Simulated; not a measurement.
# What PBE and HSE06 cost for BaSi17N24

The system is a supercell of composition BaSi17N24 with a charge of −2 per cell. A run at the HSE06 level (42 atoms, 1×1×1 shifted k mesh) finished in 37 s, on 7 threads of an Arm Neoverse V2. Every run below took under a minute.

Cell: 42 atoms, edges of 7.625, 7.625 and 8.731 Å, angles of 90°, 90° and 120°, 10.47 Å³ per atom. Single points with forces, populations and analysis of states, run with an electronic-structure code. Settings: a 1×1×1 shifted k mesh; no spin polarisation; symmetry off.

| Method | Basis | Gap (eV) | Largest force (eV/Å) | Wall time | Hardware |
| --- | --- | --- | --- | --- | --- |
| LDA | PAW, 420 eV | 3.93 | 0.265 | 3.6 s | 1 × NVIDIA H100 + 2 threads, AMD EPYC 7R13 (Zen 3) |
| PBE | PAW, 420 eV | 4.05 | 0.065 | 3.8 s | 1 × NVIDIA H100 + 2 threads, AMD EPYC 7R13 (Zen 3) |
| r²SCAN | PAW, 500 eV | 4.58 | 0.428 | 5.5 s | 1 × NVIDIA H100 + 2 threads, AMD EPYC 7R13 (Zen 3) |
| HSE06 | PAW, 420 eV | 5.42 | 0.364 | 37 s | 7 threads, Arm Neoverse V2 |
| PBE0 | PAW, 420 eV | 6.20 | 0.384 | 13 s | 1 × NVIDIA H100 + 2 threads, AMD EPYC 7R13 (Zen 3) |

No ratio to PBE is drawn for r²SCAN, HSE06 or PBE0, because of different hardware or settings or a GPU on a shared host. The gap is 1.37 eV wider with HSE06 than with PBE.

The HSE06 run was launched with `dft run in.yaml --threads 7 --pin off --max-ram 13300MiB --runs-dir r --events-out ev --progress --plain`.

Each time is the wall time of a single run on a host shared with other jobs, which makes it rough. Other jobs may have used the GPU too. The program was a development build of December 2026, and later builds may differ in speed. Gaps lie between the cell's highest filled and lowest empty level on the k mesh. The 1×1×1 mesh is coarse, and a denser one would cost more. Results belong to these settings; their convergence is not shown here.
